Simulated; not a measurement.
# How long does r²SCAN take for Pb3Bi2?

The system is a crystal of composition Pb3Bi2. A run at the r²SCAN level (5 atoms, 6×6×6 k mesh) took 35 s, on 1 thread of an Intel Xeon Platinum 8375C (Ice Lake). Every run below took under five minutes.

Cell: 5 atoms, space group R32, edges of 5.887 Å, angles of 88.6°, 40.77 Å³ per atom. Single points with forces and stress, run with an electronic-structure code. Settings: a 6×6×6 k mesh; no spin polarisation. Each run used 1 thread of an Intel Xeon Platinum 8375C (Ice Lake).

| Method | Basis | Gap (eV) | Pressure (GPa) | Largest force (eV/Å) | Wall time | Notes |
| --- | --- | --- | --- | --- | --- | --- |
| PBE | PAW, 420 eV | none | 0.0 | 0.004 | 2.0 min | also bands on a path, DOS, Bader charges, populations and fields on a grid |
| r²SCAN | PAW, 500 eV | none | −0.8 | 0.037 | 35 s |  |

No ratio is drawn from the two times, since the runs differ in settings.

The r²SCAN run was launched with `dft run input.yaml --threads 1 --pin off --max-ram 2560MiB --backend cpu --events-out ev --progress --plain --runs-dir out`.

Times are wall-clock times, each measured once on a host shared with other jobs, which makes it rough. The program was a development build of December 2026, and later builds may differ in speed. Results belong to these settings; their convergence is not shown here.
